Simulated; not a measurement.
# Timings for CH6FKSi2: HF and r²SCAN

CH6FKSi2 has 11 atoms, and is taken here as neutral and with spin multiplicity 1. A run at the r²SCAN-D4/def2-SVP level (118 basis functions) took 3.6 s, on 2 threads of an Arm Neoverse V1. Every run below took under ten seconds.

Neighbour distances include: K–Si 3.84 to 3.90 Å, K–C 2.83 Å, Si–F 1.63 Å, Si–C 1.85 to 1.86 Å. Single points, run with an electronic-structure code. Each run used 2 threads of an Arm Neoverse V1.
- r²SCAN-D4 (def2-SVP, 118 functions; no search from other starts): 3.6 s; energy −1319.99627 hartree
- HF (STO-3G, 47 functions): 0.24 s; energy −1303.20961 hartree

No ratio is drawn from the two times, since the runs differ in settings.

The r²SCAN-D4/def2-SVP run was launched with `dft run input.yaml --threads 2 --pin off --max-ram 4350MiB --events-out events.jsonl --progress --plain --runs-dir runs`.

Each time is the wall time of a single run on a shared host, where other jobs can slow it. The program was a development build of December 2026, and later builds may differ in speed. Unless noted, its times include a search for a lower state from other starts. Results belong to these settings; their convergence is not shown here.
